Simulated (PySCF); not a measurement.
# What mPW1PW91 and PBE0 cost for C10H10O4

C10H10O4 (SMILES COC(=O)c1ccccc1C(=O)OC) has 24 atoms, and is taken here as neutral and with spin multiplicity 1. An NMR calculation at the PBE0/pcSseg-1 level (288 basis functions) needed 37 s in PySCF, on 2 threads of an AMD EPYC 9R45 (Zen 5). Every run below took under a minute.

Neighbour distances: C–O 1.20 to 1.42 Å, C–C 1.39 to 1.49 Å, C–H 1.09 to 1.10 Å. NMR calculations, run with PySCF 2.14.0 (with in-house routines). Settings: pcSseg-1 (288 functions); density fitting. Each run used 2 threads of an AMD EPYC 9R45 (Zen 5).

| Method | Mean C shielding (ppm) | Mean H shielding (ppm) | HOMO–LUMO gap (eV) | Wall time | Notes |
| --- | --- | --- | --- | --- | --- |
| PBE0 | 57.2 | 25.90 | 6.06 | 37 s | also field gradients and fields on a grid |
| mPW1PW91 | 56.3 | 25.96 | 6.06 | 26 s |  |

No cost ratio is given, since the runs differ in settings.

Times are wall-clock times, each measured once on a shared host, where other jobs can slow it. The results hold for the settings shown, and need not be converged.
